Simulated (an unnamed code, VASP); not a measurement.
# How long does r²SCAN take for Ca3InSb3?

The system is a crystal of composition Ca3InSb3. A relaxation of cell and atoms at the r²SCAN+rVV10 level (7 atoms, 4×4×4 k mesh) took 76 s in the unnamed code, on 4 threads of an Arm Neoverse V1.

Starting cell: 7 atoms, space group R3m, edges of 6.492 Å, angles of 110°, 29.51 Å³ per atom. Relaxation of cell and atoms, run with the unnamed code. Further output: fields on a grid. Settings: plane waves to 500 eV with PAW; a 4×4×4 k mesh; no spin polarisation. r²SCAN+rVV10 took 76 s on 4 threads of an Arm Neoverse V1. Result: relaxed volume 30.33 Å³/atom, no gap.

The cell is the same as at the start above. Single point with forces, stress and fields on a grid, computed with VASP 6.6.1. Settings: plane waves to 500 eV with PAW (Ca_sv, In_d, Sb); a 4×4×4 k mesh; no spin polarisation; PBEsol. Result: no gap, pressure 0.1 GPa, largest force 0.008 eV/Å.

The r²SCAN+rVV10 run was launched with `dft run input.yaml --threads 4 --pin off --max-ram 4608MiB --backend cpu --events-out ev --progress --plain --runs-dir out`.

Times are wall-clock times, each measured once on a shared host, where other jobs can slow it. The times of the unnamed code are those of a development build of December 2026. The results hold for the settings shown, and need not be converged.
